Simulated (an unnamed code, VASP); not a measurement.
# CsCrF3: results and run times by method

The system is a crystal of composition CsCrF3. A relaxation of cell and atoms at the r²SCAN+U level (5 atoms, 6×6×6 k mesh) needed 19 min in the unnamed code, on 2 threads of an Arm Neoverse N1, building on an earlier run.

Starting cell: 5 atoms, space group Pm-3m, edges of 4.324 Å, angles of 90°, 16.17 Å³ per atom. Relaxation of cell and atoms, computed with the unnamed code. Further output: DOS, Bader charges, populations and fields on a grid. Settings: plane waves to 500 eV with PAW; a 6×6×6 k mesh; spin-polarised; symmetry off; started from an earlier run. r²SCAN+U (U = 4.59 eV on Cr) took 19 min on 2 threads of an Arm Neoverse N1. Result: relaxed volume 16.29 Å³/atom, gap 2.39 eV, net moment 4.00 μB.

Another cell: 10 atoms, space group Pm-3m, edges of 6.134 Å, angles of 60°, 16.32 Å³ per atom. Single point with populations, computed with VASP 6.6.1. Settings: plane waves to 600 eV with PAW (Cr_pv, Cs_sv, F); a 5×5×5 k mesh; spin-polarised; PBE. Result: no gap, pressure 0.4 GPa.

The r²SCAN+U run was launched with `dft run input.yaml --threads 2 --pin off --max-ram 4096MiB --backend cpu --events-out ev --progress --plain --runs-dir out`.

Times are wall-clock times, each measured once on a host shared with other jobs, which makes it rough. The times of the unnamed code are those of a development build of December 2026. Gaps are read on the k mesh, which can miss the band edges. Results belong to these settings; their convergence is not shown here.
